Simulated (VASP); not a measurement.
What PBEsol and HSE06 cost for CdS

The system is a periodic cell of composition CdS. A run at the HSE06 level (64 atoms, 1×1×1 k mesh) took 20 min in VASP, on one NVIDIA H100 GPU and 1 MPI rank on an AMD EPYC 7R13 (Zen 3).

Cell: 64 atoms, space group F-43m, edges of 11.649 Å, angles of 90°, 24.70 Å³ per atom. Single points, computed with VASP 6.6.1. Settings: no spin polarisation. Each one ran with one NVIDIA H100 GPU and 1 MPI rank on an AMD EPYC 7R13 (Zen 3).

Method  Basis                k mesh         Gap (eV)  Pressure (GPa)  Wall time  Notes
PBEsol  PAW (Cd, S), 520 eV  1×1×1 shifted  2.01      0.4             6.9 min    symmetry off; also fields on a grid
r²SCAN  PAW (Cd, S), 520 eV  1×1×1 shifted  2.53      2.1             8.0 min    symmetry off
HSE06   PAW (Cd, S), 400 eV  1×1×1          2.20      2.0             20 min     PRECFOCK = Fast

No ratio to PBEsol is drawn for r²SCAN or HSE06, since the runs differ in settings. From PBEsol to r²SCAN the gap goes from 2.01 to 2.53 eV. The times of r²SCAN and HSE06 include a first step with PBE, which took 2.7 min and 2.8 min.

Each step of the HSE06 run was launched with:
    mpirun -np 1 vasp_gam > vasp.out

Each time is the wall time of a single run on a shared host, where other jobs can slow it. Other jobs may have used the GPU too. Gaps are read on the k mesh, which can miss the band edges. The results hold for the settings shown, and need not be converged.
